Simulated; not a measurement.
# How long does PBE0 take for VTe2?

VTe2 has 3 atoms, and is taken here with a charge of −1 and with spin multiplicity 1. A run at the PBE0-D4/def2-TZVPD level (166 basis functions) finished in 17 s, on 4 threads of an Arm Neoverse V1, building on an earlier run. Every run below took under a minute.

Neighbour distances: Te–Te 2.76 Å, V–Te 2.57 Å. Single points, computed with an electronic-structure code. Settings: def2-TZVPD (166 functions); no search from other starts; core potential; started from an earlier run. Each one ran with 4 threads of an Arm Neoverse V1.
- PBE-D4: 2.8 s; energy −1479.85477 hartree, HOMO–LUMO gap 0.06 eV
- r²SCAN-D4: 12 s; energy −1480.24940 hartree, HOMO–LUMO gap 0.45 eV
- PBE0-D4: 17 s; energy −1479.87714 hartree, HOMO–LUMO gap 1.65 eV

No ratio to PBE-D4 is drawn for r²SCAN-D4 or PBE0-D4, because of a start from an earlier run. The highest filled level lies above zero in at least one run, where the extra charge is then held only by the finite basis.

The PBE0-D4 run was launched with `dft run in.yaml --threads 4 --pin off --events-out ev --progress --plain --max-ram 3916MiB`.

Each time is the wall time of a single run on a shared host, where other jobs can slow it. The program was a development build of December 2026, and later builds may differ in speed. The results hold for the settings shown, and need not be converged.
